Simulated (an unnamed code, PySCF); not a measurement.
# Timings for CH6GeN: r²SCAN and more

CH6GeN (SMILES N[CH2][GeH2]) has 9 atoms, and is taken here as neutral and with spin multiplicity 2.

Neighbour distances include: Ge–C 2.07 Å, C–N 1.43 Å, Ge–H 1.57 to 1.58 Å, N–H 1.01 Å. Single points, run with the unnamed code. Settings: unrestricted. Hardware for each run: 2 threads of an Arm Neoverse N1.
- r²SCAN-D4 (def2-SVP, 90 functions; no search from other starts): 4.2 s; energy −2173.00427 hartree
- HF (STO-3G, 34 functions): 0.28 s; energy −2146.30871 hartree

No ratio is drawn from the two times, since the runs differ in settings.

Another geometry was used too. Neighbour distances include: Ge–C 2.07 Å, C–N 1.47 Å, Ge–H 1.72 to 1.74 Å, N–H 1.02 Å. Single point, computed with PySCF 2.14.0. Settings: aug-cc-pVDZ (136 functions); unrestricted; MP2 (11 frozen orbitals). Result: energy −2171.51013 hartree, correlation energy −0.45223 hartree.

The MP2/aug-cc-pVDZ run was launched with `OMP_NUM_THREADS=1 python calc.py`.

Times are wall-clock times, each measured once on a host shared with other jobs, which makes it rough. The unnamed code was a development build of December 2026, and later builds may differ in speed. Unless noted, its times include a search for a lower state from other starts. Results belong to these settings; their convergence is not shown here.
